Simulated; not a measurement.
# What PBE and CCSD(T) cost for SiNH5F

SiNH5F has 8 atoms, and is taken here with a charge of −1 and with spin multiplicity 1. A run at the CCSD(T)/def2-TZVPPD level (210 basis functions) finished in 22 s, on 2 threads of an Intel Xeon 6975P-C (Granite Rapids).

Neighbour distances: Si–F 1.75 Å, Si–N 1.87 Å, Si–H 1.52 Å, N–H 1.02 Å. Single points, run with an electronic-structure code. Each one ran with 2 threads of an Intel Xeon 6975P-C (Granite Rapids).

| Method | Basis | Energy (hartree) | Correlation energy (hartree) | HOMO–LUMO gap (eV) | Wall time | Notes |
| --- | --- | --- | --- | --- | --- | --- |
| BLYP-D4 | def2-TZVPPD (210 functions) | −447.23388 | – | – | 1.4 s |  |
| PBE-D4 | def2-TZVPPD (210 functions) | −446.94327 | – | – | 1.2 s |  |
| B97M-V | def2-TZVPPD (210 functions) | −447.13940 | – | – | 3.7 s |  |
| r²SCAN-D4 | def2-TZVPPD (210 functions) | −447.15815 | – | – | 2.0 s |  |
| HF | STO-3G (24 functions) | −440.08114 | – | – | 0.10 s |  |
| HSE06-D4 | def2-TZVPPD (210 functions) | −446.95955 | – | – | 1.9 s |  |
| PBE0-D4 | def2-TZVPPD (210 functions) | −446.97412 | – | 5.93 | 1.6 s |  |
| ωB97M-V | def2-TZVPPD (210 functions) | −447.18010 | – | – | 4.4 s |  |
| B2PLYP | def2-TZVPPD (210 functions) | −447.04012 | – | – | 3.0 s | 7 frozen orbitals |
| MP2 | def2-QZVPPD (370 functions) | −446.57595 | −0.69679 | – | 9.0 s | 7 frozen orbitals |
| CCSD(T) | def2-TZVPPD (210 functions) | −446.56005 | −0.69687 | – | 22 s | 7 frozen orbitals |

At the same numerical settings on the same kind of machine, ωB97M-V/def2-TZVPPD took about 3.5 times as long as PBE-D4/def2-TZVPPD, B2PLYP/def2-TZVPPD about 2.4 times and CCSD(T)/def2-TZVPPD about 17 times. No ratio to PBE-D4/def2-TZVPPD is drawn for MP2/def2-QZVPPD, since the runs differ in settings.

The CCSD(T)/def2-TZVPPD run was launched with `dft run in.yaml --threads 2 --pin off --events-out ev --progress --plain --max-ram 5222MiB`.

Times are wall-clock times, each measured once on a shared host, where other jobs can slow it. The times of the program are those of a development build of December 2026. Unless noted, its times include a search for a lower state from other starts. Results belong to these settings; their convergence is not shown here.
